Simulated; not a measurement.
# What PBE and r²SCAN cost for V3Fe

The system is a crystal of composition V3Fe. A relaxation of cell and atoms at the r²SCAN level (4 atoms, 6×6×6 k mesh) finished in 81 s, on 1 thread of an Arm Neoverse V1. Every run below took under five minutes.

Starting cell: 4 atoms, space group Pm-3m, edges of 3.653 Å, angles of 90°, 12.19 Å³ per atom. Relaxations of cell and atoms, computed with an electronic-structure code. Further output: populations. Settings: a 6×6×6 k mesh; spin-polarised. Each run used 1 thread of an Arm Neoverse V1.

| Method | Basis | Relaxed volume (Å³/atom) | Gap (eV) | Net moment (μB) | Wall time |
| --- | --- | --- | --- | --- | --- |
| PBE | PAW, 420 eV | 12.92 | none | 1.49 | 31 s |
| r²SCAN | PAW, 500 eV | 13.09 | none | 3.02 | 81 s |

No ratio is drawn from the two times, since the runs differ in settings.

The r²SCAN run was launched with `dft run input.yaml --threads 1 --pin off --max-ram 3072MiB --backend cpu --events-out ev --progress --plain --runs-dir out`.

Each time is the wall time of a single run on a host shared with other jobs, which makes it rough. The program was a development build of December 2026, and later builds may differ in speed. Some runs may not have reached the lowest state. Results belong to these settings; their convergence is not shown here.
